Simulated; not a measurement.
# How long does r²SCAN take for C6H7FN?

C6H7FN (SMILES C[n+]1ccccc1F) has 15 atoms, and is taken here with a charge of +1 and with spin multiplicity 1. A run at the r²SCAN-D4/def2-SVP level (147 basis functions) finished in 2.1 s, on 4 threads of an Arm Neoverse V1. Every run below took under ten seconds.

Neighbour distances: C–F 1.31 Å, C–N 1.34 to 1.45 Å, C–C 1.38 to 1.39 Å, C–H 1.08 to 1.09 Å. Single points, computed with an electronic-structure code. Each run used 4 threads of an Arm Neoverse V1.

| Method | Basis | Energy (hartree) | Wall time | Notes |
| --- | --- | --- | --- | --- |
| r²SCAN-D4 | def2-SVP (147 functions) | −386.70371 | 2.1 s | no search from other starts |
| HF | STO-3G (47 functions) | −380.11855 | 0.20 s |  |

No cost ratio is given, since the runs differ in settings.

The r²SCAN-D4/def2-SVP run was launched with `dft run input.yaml --threads 4 --pin off --max-ram 7830MiB --events-out events.jsonl --progress --plain --runs-dir runs`.

Times are wall-clock times, each measured once on a shared host, where other jobs can slow it. The times of the program are those of a development build of December 2026. Unless noted, its times include a search for a lower state from other starts. Results belong to these settings; their convergence is not shown here.
